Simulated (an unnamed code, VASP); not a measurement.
# What PBE and HSE06 cost for YGa3N4

The system is a crystal of composition YGa3N4. A run at the HSE06 level (8 atoms, 6×6×2 k mesh) finished in 83 s in the unnamed code, on 4 threads of an Arm Neoverse V2.

Cell: 8 atoms, space group P3m1, edges of 3.316, 3.316 and 10.878 Å, angles of 90°, 90° and 120°, 12.94 Å³ per atom. Single points with forces, stress and bands on a path, computed with the unnamed code. Settings: no spin polarisation. Hardware for each run: 4 threads of an Arm Neoverse V2.
- PBE (plane waves to 420 eV with PAW; 12×12×2 mesh): 8.4 s; gap 1.60 eV, pressure 4.4 GPa, largest force 0.171 eV/Å
- r²SCAN (plane waves to 500 eV with PAW; 12×12×2 mesh): 10 s; gap 1.97 eV, pressure 0.0 GPa, largest force 0.002 eV/Å
- HSE06 (plane waves to 420 eV with PAW; 6×6×2 mesh): 83 s; gap 2.67 eV, pressure −0.4 GPa, largest force 0.252 eV/Å
- PBE0 (plane waves to 420 eV with PAW; 6×6×2 mesh; also fields on a grid): 84 s; gap 3.34 eV, pressure −0.5 GPa, largest force 0.247 eV/Å

No ratio to PBE is drawn for r²SCAN, HSE06 or PBE0, since the runs differ in settings.

Starting cell: 8 atoms, space group P3m1, edges of 3.393, 3.393 and 11.132 Å, angles of 90°, 90° and 120°, 13.87 Å³ per atom. Relaxation of cell and atoms, computed with VASP 6.6.1. Settings: plane waves to 660 eV with PAW (Ga_d, N, Y_sv); a 6×6×2 k mesh; no spin polarisation; r²SCAN. Result: relaxed volume 13.00 Å³/atom, gap 1.94 eV.

The HSE06 run was launched with `dft run input.yaml --threads 4 --pin off --max-ram 6451MiB --backend cpu --events-out ev --progress --plain --runs-dir out`.

Each time is the wall time of a single run on a shared host, where other jobs can slow it. The times of the unnamed code are those of a development build of December 2026. Gaps are read on the k mesh, which can miss the band edges. The results hold for the settings shown, and need not be converged.
